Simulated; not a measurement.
# Timings for C3AlN3S3: PBE, CCSD(T) and more

C3AlN3S3 has 10 atoms, and is taken here with a charge of +1 and with spin multiplicity 2. A run at the CCSD(T)/def2-SVP level (156 basis functions) needed 10 s, on one NVIDIA H100 GPU and 2 threads of an AMD EPYC 7R13 (Zen 3), building on an earlier run. Every run below took under a minute.

Neighbour distances: C–S 1.58 Å, Al–N 1.76 Å, C–N 1.20 Å. Single points, computed with an electronic-structure code. Settings: unrestricted; no search from other starts. Each one ran with one NVIDIA H100 GPU and 2 threads of an AMD EPYC 7R13 (Zen 3).

| Method | Basis | Energy (hartree) | Correlation energy (hartree) | Wall time | Notes |
| --- | --- | --- | --- | --- | --- |
| PBE-D4 | def2-TZVP (334 functions) | −1714.63665 | – | 3.1 s | started from an earlier run |
| HSE06-D4 | def2-TZVP (334 functions) | −1714.67302 | – | 3.9 s | started from an earlier run |
| PBE0-D4 | def2-TZVP (334 functions) | −1714.71072 | – | 4.9 s |  |
| CCSD(T) | def2-SVP (156 functions) | −1711.95749 | −1.32948 | 10 s | 26 frozen orbitals; started from an earlier run |

No ratio to PBE-D4/def2-TZVP is drawn for HSE06-D4/def2-TZVP, PBE0-D4/def2-TZVP or CCSD(T)/def2-SVP, because of different settings or a start from an earlier run. ⟨S²⟩ of the unrestricted determinant reaches 0.93, against 0.75 for a pure spin state.

The CCSD(T)/def2-SVP run was launched with `dft run in.yaml --threads 2 --pin off --events-out ev --progress --plain --max-ram 22528MiB --backend cuda --devices 0, --max-vram 18GiB`.

Each time is the wall time of a single run on a shared host, where other jobs can slow it. Other jobs may have used the GPU too. The times of the program are those of a development build of December 2026. Results belong to these settings; their convergence is not shown here.
